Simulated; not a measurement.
# Timings for C2H5N2: PBE, CCSD(T) and more

C2H5N2 has 9 atoms, and is taken here as neutral and with spin multiplicity 2. A run at the CCSD(T)/def2-TZVPP level (194 basis functions) finished in 2.2 min, on 4 threads of an Arm Neoverse V1. Every run below took under five minutes.

Neighbour distances: C–N 1.16 Å, C–C 1.38 Å, N–H 1.01 Å, C–H 1.08 Å. No bond of normal length joins NH3 and C2H2N, which come within 2.35 Å. Single points, computed with an electronic-structure code. Settings: unrestricted. Each one ran with 4 threads of an Arm Neoverse V1.

| Method | Basis | Energy (hartree) | Correlation energy (hartree) | Wall time | Notes |
| --- | --- | --- | --- | --- | --- |
| BLYP-D4 | def2-TZVPP (194 functions) | −188.68057 | – | 2.2 s |  |
| PBE-D4 | def2-TZVPP (194 functions) | −188.49676 | – | 2.1 s |  |
| B97M-V | def2-TZVPP (194 functions) | −188.71338 | – | 6.5 s |  |
| r²SCAN-D4 | def2-TZVPP (194 functions) | −188.62254 | – | 3.4 s |  |
| HF | STO-3G (25 functions) | −185.10273 | – | 0.10 s |  |
| B3LYP-D4 | def2-TZVPP (194 functions) | −188.74616 | – | 1.9 s |  |
| PBE0-D4 | def2-TZVPP (194 functions) | −188.50506 | – | 2.0 s |  |
| ωB97M-V | def2-TZVPP (194 functions) | −188.64854 | – | 6.0 s |  |
| PBE-QIDH | def2-TZVPP (194 functions) | −188.46949 | – | 3.4 s | 4 frozen orbitals |
| MP2 | def2-QZVPP (378 functions) | −188.32904 | −0.74068 | 12 s | 4 frozen orbitals |
| RPA@PBE | def2-TZVPP (194 functions) | −188.69126 | −1.15578 | 5.5 s | 4 frozen orbitals |
| CCSD(T) | def2-TZVPP (194 functions) | −188.34601 | −0.76626 | 2.2 min | 4 frozen orbitals |

No ratio to PBE-D4/def2-TZVPP is drawn for the higher levels, because of different settings or searches for a lower state. ⟨S²⟩ of the unrestricted determinant reaches 1.05, against 0.75 for a pure spin state.

The CCSD(T)/def2-TZVPP run was launched with `dft run in.yaml --threads 4 --pin off --events-out ev --progress --plain --max-ram 9574MiB`.

Times are wall-clock times, each measured once on a host shared with other jobs, which makes it rough. The times of the program are those of a development build of December 2026. Unless noted, its times include a search for a lower state from other starts. The results hold for the settings shown, and need not be converged.
